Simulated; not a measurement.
# What PBE and r²SCAN cost for Lu2Pd2Cd

The system is a crystal of composition Lu2Pd2Cd. A run at the r²SCAN level (10 atoms, 6×6×10 k mesh) finished in 4.8 min, on 2 threads of an Arm Neoverse N1. Every run below took under ten minutes.

Cell: 10 atoms, space group P4/mbm, edges of 7.602, 7.602 and 3.576 Å, angles of 90°, 20.66 Å³ per atom. Single points with forces and stress, computed with an electronic-structure code. Settings: no spin polarisation.
- PBE (plane waves to 420 eV with PAW; 2×2×6 mesh): 10 s on 1 thread of an Intel Xeon 6975P-C (Granite Rapids); no gap, pressure 3.1 GPa, largest force 0.140 eV/Å
- r²SCAN (plane waves to 500 eV with PAW; 6×6×10 mesh; also Bader charges and fields on a grid): 4.8 min on 2 threads of an Arm Neoverse N1; no gap, pressure 0.5 GPa, largest force 0.063 eV/Å

No cost ratio is given, since the runs differ in hardware and settings.

The r²SCAN run was launched with `dft run input.yaml --threads 2 --pin off --max-ram 4096MiB --backend cpu --events-out ev --progress --plain --runs-dir out`.

Each time is the wall time of a single run on a shared host, where other jobs can slow it. The program was a development build of December 2026, and later builds may differ in speed. Results belong to these settings; their convergence is not shown here.
